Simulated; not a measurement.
# The cost of calculations on CaSi11O23

The system is a supercell of composition CaSi11O23 with a charge of +1 per cell. A run at the HSE06 level (35 atoms, 1×1×1 shifted k mesh) finished in 96 s, on 8 threads of an Arm Neoverse V2, building on an earlier run. Every run below took under five minutes.

Cell: 35 atoms, edges of 7.454, 7.454 and 10.042 Å, angles of 70.3°, 70.3° and 71.4°, 13.75 Å³ per atom. Single points with forces, run with an electronic-structure code. Settings: a 1×1×1 shifted k mesh; spin-polarised; total moment held. Each one ran with 8 threads of an Arm Neoverse V2.
- PBE (plane waves to 550 eV with PAW (an earlier set)): 9.4 s; gap 0.26 eV, largest force 0.012 eV/Å, net moment 1.00 μB
- r²SCAN (plane waves to 500 eV with PAW (an earlier set)): 14 s; gap 0.47 eV, largest force 0.784 eV/Å, net moment 1.00 μB
- HSE06 (plane waves to 420 eV with PAW (an earlier set); started from an earlier run; also populations, field gradients and analysis of states): 96 s; gap 1.37 eV, largest force 1.771 eV/Å, net moment 1.00 μB

No ratio to PBE is drawn for r²SCAN or HSE06, since the runs differ in settings.

The HSE06 run was launched with `dft run input.yaml --threads 8 --pin off --max-ram 19783MiB --backend cpu --events-out ev --progress --plain --runs-dir out`.

Times are wall-clock times, each measured once on a shared host, where other jobs can slow it. The times of the program are those of a development build of December 2026. With spin, its times can include a search for a lower state. Gaps lie between the cell's highest filled and lowest empty level on the k mesh. The 1×1×1 mesh is coarse, and a denser one would cost more. The results hold for the settings shown, and need not be converged.
